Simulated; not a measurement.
# What PBE and r²SCAN cost for Si2As3

The system is a crystal of composition Si2As3. A run at the r²SCAN level (5 atoms, 10×10×10 k mesh) needed 3.0 min, on 1 thread of an Intel Xeon at 2.5 GHz (Skylake/Cascade Lake). Every run below took under ten minutes.

Cell: 5 atoms, space group Imm2, edges of 6.618 Å, angles of 148.3°, 60.6° and 129.8°, 23.17 Å³ per atom. Single points with forces and stress, run with an electronic-structure code. Settings: a 10×10×10 k mesh; no spin polarisation. Each run used 1 thread of an Intel Xeon at 2.5 GHz (Skylake/Cascade Lake).

| Method | Basis | Gap (eV) | Pressure (GPa) | Largest force (eV/Å) | Wall time | Notes |
| --- | --- | --- | --- | --- | --- | --- |
| PBE | PAW, 420 eV | none | 0.0 | 0.009 | 7.1 min | also bands on a path, DOS, Bader charges and populations |
| r²SCAN | PAW, 500 eV | none | −1.8 | 0.305 | 3.0 min |  |

No ratio is drawn from the two times, since the runs differ in settings.

The r²SCAN run was launched with `dft run input.yaml --threads 1 --pin off --max-ram 2560MiB --backend cpu --events-out ev --progress --plain --runs-dir out`.

Each time is the wall time of a single run on a shared host, where other jobs can slow it. The program was a development build of December 2026, and later builds may differ in speed. Results belong to these settings; their convergence is not shown here.
